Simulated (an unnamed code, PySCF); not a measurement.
# What CCSD(T) cost for C4H5NO2

C4H5NO2 (SMILES COC(=O)CC#N) has 12 atoms, and is taken here as neutral and with spin multiplicity 1. A run at the CCSD(T)/def2-TZVPP level (287 basis functions) finished in 18 s in the unnamed code, on one NVIDIA H100 GPU and 2 threads of an AMD EPYC 7R13 (Zen 3).

Neighbour distances: C–O 1.20 to 1.43 Å, C–N 1.15 Å, C–C 1.45 to 1.52 Å, C–H 1.09 Å. Single points, run with the unnamed code.

| Method | Basis | Energy (hartree) | Correlation energy (hartree) | HOMO–LUMO gap (eV) | Dipole (D) | Wall time | Hardware | Notes |
| --- | --- | --- | --- | --- | --- | --- | --- | --- |
| LDA | def2-TZVPP (287 functions) | −357.82688 | – | 5.49 | – | 9.0 s | 1 × NVIDIA H100 + 2 threads, AMD EPYC 7R13 (Zen 3) |  |
| revPBE-D4 | def2-TZVPP (287 functions) | −360.69312 | – | 5.54 | – | 9.0 s | 1 × NVIDIA H100 + 2 threads, AMD EPYC 7R13 (Zen 3) |  |
| B97M-V | def2-TZVPP (287 functions) | −360.71861 | – | 6.35 | – | 14 s | 1 × NVIDIA H100 + 2 threads, AMD EPYC 7R13 (Zen 3) |  |
| r²SCAN-D4 | def2-TZVPP (287 functions) | −360.57531 | – | 6.13 | 2.46 | 12 s | 1 × NVIDIA H100 + 2 threads, AMD EPYC 7R13 (Zen 3) | also forces |
| HSE06-D4 | def2-TZVPP (287 functions) | −360.34480 | – | 7.49 | – | 15 s | 1 × NVIDIA H100 + 2 threads, AMD EPYC 7R13 (Zen 3) |  |
| PBE0-D4 | def2-TZVPP (287 functions) | −360.36334 | – | 8.29 | – | 11 s | 1 × NVIDIA H100 + 2 threads, AMD EPYC 7R13 (Zen 3) |  |
| ωB97X-V | def2-TZVPP (287 functions) | −360.65579 | – | 13.13 | – | 11 s | 1 × NVIDIA H100 + 2 threads, AMD EPYC 7R13 (Zen 3) |  |
| B2PLYP | def2-TZVPP (287 functions) | −360.49960 | – | – | – | 14 s | 1 × NVIDIA H100 + 2 threads, AMD EPYC 7R13 (Zen 3) | 7 frozen orbitals |
| MP2 | def2-mTZVPP (173 functions) | −359.81166 | −1.12937 | – | – | 11 s | 2 threads, AMD EPYC 7R13 (Zen 3) | 7 frozen orbitals; also forces |
| RPA@PBE | def2-TZVPP (287 functions) | −360.63097 | −2.00564 | – | – | 20 s | 1 × NVIDIA H100 + 2 threads, AMD EPYC 7R13 (Zen 3) | 7 frozen orbitals |
| CCSD(T) | def2-TZVPP (287 functions) | −360.07084 | −1.36707 | – | – | 18 s | 1 × NVIDIA H100 + 2 threads, AMD EPYC 7R13 (Zen 3) | 7 frozen orbitals |

No ratio to LDA/def2-TZVPP is drawn for the higher levels, because of different hardware or settings or a GPU on a shared host. A busy host probably lengthened several of these runs.

Another geometry was used too. Neighbour distances: C–O 1.20 to 1.42 Å, C–N 1.14 Å, C–C 1.44 to 1.53 Å, C–H 1.09 Å. Single points, computed with PySCF 2.14.0. Each one ran with 1 thread of an Intel Xeon at 2.7 GHz.

| Method | Basis | Energy (hartree) | Correlation energy (hartree) | HOMO–LUMO gap (eV) | Dipole (D) | Notes |
| --- | --- | --- | --- | --- | --- | --- |
| PBE | cc-pVDZ (123 functions) | −360.22059 | – | 5.29 | 3.63 | also forces |
| HF | def2-SVP (123 functions) | −358.28171 | – | 16.35 | 3.87 | also forces |
| PBE0 | def2-SVP (123 functions) | −359.94322 | – | 8.11 | 3.74 | also forces |
| MP2 | pcseg-1 (123 functions) | −359.50769 | −1.04692 | – | – | 7 frozen orbitals; also forces |
| CCSD(T) | STO-3G (40 functions) | −354.38501 | −0.46177 | – | – | 7 frozen orbitals |

The CCSD(T)/def2-TZVPP run was launched with `dft run in.yaml --threads 2 --pin off --events-out ev --progress --plain --max-ram 32768MiB --backend cuda --devices 0, --max-vram 18GiB`.

Each time is the wall time of a single run on a shared host, where other jobs can slow it. Other jobs may have used the GPU too. The unnamed code was a development build of December 2026, and later builds may differ in speed. Unless noted, its times include a search for a lower state from other starts. Results belong to these settings; their convergence is not shown here.
